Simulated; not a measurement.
C2H10GaN: results and run times by method

C2H10GaN (SMILES [CH3][GaH-]([CH3])[NH3+]) has 14 atoms, and is taken here as neutral and with spin multiplicity 1. A run at the CCSD(T)/def2-TZVPP level (281 basis functions) needed 5.3 min, on 4 threads of an Arm Neoverse V1.

Neighbour distances include: Ga–N 2.17 Å, Ga–C 1.99 Å, Ga–H 1.59 Å, N–H 1.01 Å. Single points, run with an electronic-structure code. Each run used 4 threads of an Arm Neoverse V1.

Method     Basis                       Energy (hartree)  Correlation energy (hartree)  HOMO–LUMO gap (eV)  Dipole (D)  Wall time  Notes
LDA        def2-TZVPP (281 functions)  −2057.62376       –                             4.86                –           1.6 s
revPBE-D4  def2-TZVPP (281 functions)  −2061.75407       –                             4.81                –           2.4 s
B97M-V     def2-TZVPP (281 functions)  −2061.53952       –                             5.30                –           9.0 s
r²SCAN-D4  def2-TZVPP (281 functions)  −2061.82226       –                             5.79                4.65        5.5 s      also forces
BHLYP-D4   def2-TZVPP (281 functions)  −2061.80979       –                             8.54                –           3.9 s
HSE06-D4   def2-TZVPP (281 functions)  −2061.48917       –                             6.08                –           4.1 s
PBE0-D4    def2-TZVPP (281 functions)  −2061.49921       –                             6.85                –           3.7 s
B2PLYP     def2-TZVPP (281 functions)  −2061.42116       –                             –                   –           6.5 s      12 frozen orbitals
MP2        def2-QZVPP (560 functions)  −2060.50514       −1.13038                      –                   –           34 s       12 frozen orbitals
RPA@PBE    def2-TZVPP (281 functions)  −2060.66844       −1.39752                      –                   –           6.5 s      12 frozen orbitals
CCSD(T)    def2-TZVPP (281 functions)  −2060.24592       −0.91786                      –                   –           5.3 min    12 frozen orbitals

On like hardware and at like settings, B2PLYP/def2-TZVPP took about 4.2 times as long as LDA/def2-TZVPP, RPA@PBE/def2-TZVPP about 4.2 times and CCSD(T)/def2-TZVPP about 210 times. No ratio to LDA/def2-TZVPP is drawn for r²SCAN-D4/def2-TZVPP or MP2/def2-QZVPP, since the runs differ in settings.

The CCSD(T)/def2-TZVPP run was launched with:
    dft run in.yaml --threads 4 --pin off --events-out ev --progress --plain --max-ram 10444MiB

Each time is the wall time of a single run on a shared host, where other jobs can slow it. The times of the program are those of a development build of December 2026. Unless noted, its times include a search for a lower state from other starts. The results hold for the settings shown, and need not be converged.
